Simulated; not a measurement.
# How long does HSE06 take for Ga31As32?

The system is a supercell of composition Ga31As32 with a charge of +1 per cell. A run at the HSE06 level (63 atoms, 1×1×1 shifted k mesh) finished in 79 s, on one NVIDIA H100 GPU and 4 threads of an AMD EPYC 7R13 (Zen 3). Every run below took under five minutes.

Cell: 63 atoms, edges of 11.320 Å, angles of 90°, 23.02 Å³ per atom. Single point with forces, populations and analysis of states, run with an electronic-structure code. Settings: plane waves to 420 eV with PAW; a 1×1×1 shifted k mesh; no spin polarisation; symmetry off. HSE06 took 79 s on one NVIDIA H100 GPU and 4 threads of an AMD EPYC 7R13 (Zen 3). Result: largest force 0.176 eV/Å.

At one k point in this cell, the results of HSE06 may be off.

Starting cell: 63 atoms, edges of 11.320 Å, angles of 90°, 23.02 Å³ per atom. Its atoms' positions may differ from those above. Relaxation of the atoms, run with an electronic-structure code. Further output: populations and fields on a grid. Settings: plane waves to 420 eV with PAW; a 1×1×1 shifted k mesh; no spin polarisation; symmetry off. PBEsol took 7.4 s on one NVIDIA H100 GPU and 4 threads of an AMD EPYC 7R13 (Zen 3). Result: gap 0.39 eV.

The HSE06 run was launched with `dft run in.yaml --threads 4 --pin off --max-ram 42750MiB --runs-dir r --events-out ev --progress --plain --backend cuda --devices 0, --max-vram 37GiB`.

Times are wall-clock times, each measured once on a shared host, where other jobs can slow it. Other jobs may have used the GPU too. The program was a development build of December 2026, and later builds may differ in speed. Gaps lie between the cell's highest filled and lowest empty level on the k mesh. Results belong to these settings; their convergence is not shown here.
